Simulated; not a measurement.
# SiSF3: results and run times by method

SiSF3 (SMILES F[S].F[Si]F) has 5 atoms, and is taken here as neutral and with spin multiplicity 2. A run at the r²SCAN-D4/def2-SVP level (78 basis functions) needed 3.9 s, on 1 thread of an Intel Xeon 6975P-C (Granite Rapids). Every run below took under ten seconds.

Neighbour distances: S–F 1.64 Å, Si–F 1.61 to 1.62 Å. No bond of normal length joins SiF2 and SF, which come within 2.72 Å. Single points, computed with an electronic-structure code. Settings: unrestricted. Each one ran with 1 thread of an Intel Xeon 6975P-C (Granite Rapids).
- r²SCAN-D4 (def2-SVP, 78 functions; no search from other starts): 3.9 s; energy −986.57595 hartree
- HF (STO-3G, 33 functions): 0.48 s; energy −972.83561 hartree

No cost ratio is given, since the runs differ in settings.

The r²SCAN-D4/def2-SVP run was launched with `dft run input.yaml --threads 1 --pin off --max-ram 2610MiB --events-out events.jsonl --progress --plain --runs-dir runs`.

Each time is the wall time of a single run on a host shared with other jobs, which makes it rough. The program was a development build of December 2026, and later builds may differ in speed. Unless noted, its times include a search for a lower state from other starts. Results belong to these settings; their convergence is not shown here.
